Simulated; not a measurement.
# What PBE and HSE06 cost for Li8Nb8O23

The system is a supercell of composition Li8Nb8O23 with a charge of −1 per cell. A run at the HSE06 level (39 atoms, 1×1×1 shifted k mesh) needed 2.4 min, on 8 threads of an AMD EPYC 7R13 (Zen 3), building on an earlier run. Every run below took under five minutes.

Cell: 39 atoms, edges of 5.550, 11.101 and 11.101 Å, angles of 55.7°, 11.18 Å³ per atom. Single points with forces, computed with an electronic-structure code. Settings: a 1×1×1 shifted k mesh; spin-polarised; total moment held. Each one ran with 8 threads of an AMD EPYC 7R13 (Zen 3).

| Method | Basis | Gap (eV) | Largest force (eV/Å) | Net moment (μB) | Wall time | Notes |
| --- | --- | --- | --- | --- | --- | --- |
| PBE | PAW (an earlier set), 550 eV | 0.23 | 0.018 | 1.00 | 10 s |  |
| r²SCAN | PAW (an earlier set), 500 eV | 0.35 | 0.257 | 1.00 | 19 s |  |
| HSE06 | PAW (an earlier set), 420 eV | 0.83 | 0.725 | 1.00 | 2.4 min | started from an earlier run; also populations, field gradients and analysis of states |

No ratio to PBE is drawn for r²SCAN or HSE06, since the runs differ in settings. At one k point in this cell, the results of HSE06 may be off.

The HSE06 run was launched with `dft run input.yaml --threads 8 --pin off --max-ram 19783MiB --backend cpu --events-out ev --progress --plain --runs-dir out`.

Each time is the wall time of a single run on a host shared with other jobs, which makes it rough. The times of the program are those of a development build of December 2026. With spin, its times can include a search for a lower state. Gaps lie between the cell's highest filled and lowest empty level on the k mesh. The 1×1×1 mesh is coarse, and a denser one would cost more. Some runs may not have reached the lowest state. Results belong to these settings; their convergence is not shown here.
